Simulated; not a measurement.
# CH4AlB at 2 levels of theory: results, times and hardware

CH4AlB (SMILES B[CH2][Al]) has 7 atoms, and is taken here as neutral and with spin multiplicity 3, which need not be its ground state. A run at the PBE0/def2-TZVPD level (153 basis functions) took 33 s, on 1 thread of an Intel Xeon at 2.5 GHz (Skylake/Cascade Lake). Every run below took under a minute.

Neighbour distances: Al–C 2.05 Å, B–C 1.51 Å, C–H 1.10 Å, B–H 1.20 Å. Single point, run with an electronic-structure code. Settings: def2-TZVPD (153 functions); unrestricted. PBE0 took 33 s on 1 thread of an Intel Xeon at 2.5 GHz (Skylake/Cascade Lake). Result: energy −307.49982 hartree.

Another geometry was used too. Neighbour distances: Al–C 2.04 Å, B–C 1.53 Å, C–H 1.11 Å, B–H 1.18 Å. Single point, computed with an electronic-structure code. Settings: def2-SVP (66 functions); unrestricted; no search from other starts. r²SCAN-D4 took 4.5 s on 1 thread of an Intel Xeon at 2.5 GHz (Skylake/Cascade Lake). Result: energy −307.46872 hartree.

The PBE0/def2-TZVPD run was launched with `dft run input.yaml --threads 1 --pin off --max-ram 2610MiB --events-out events.jsonl --progress --plain --runs-dir runs`.

Each time is the wall time of a single run on a shared host, where other jobs can slow it. The program was a development build of December 2026, and later builds may differ in speed. Unless noted, its times include a search for a lower state from other starts. Results belong to these settings; their convergence is not shown here.
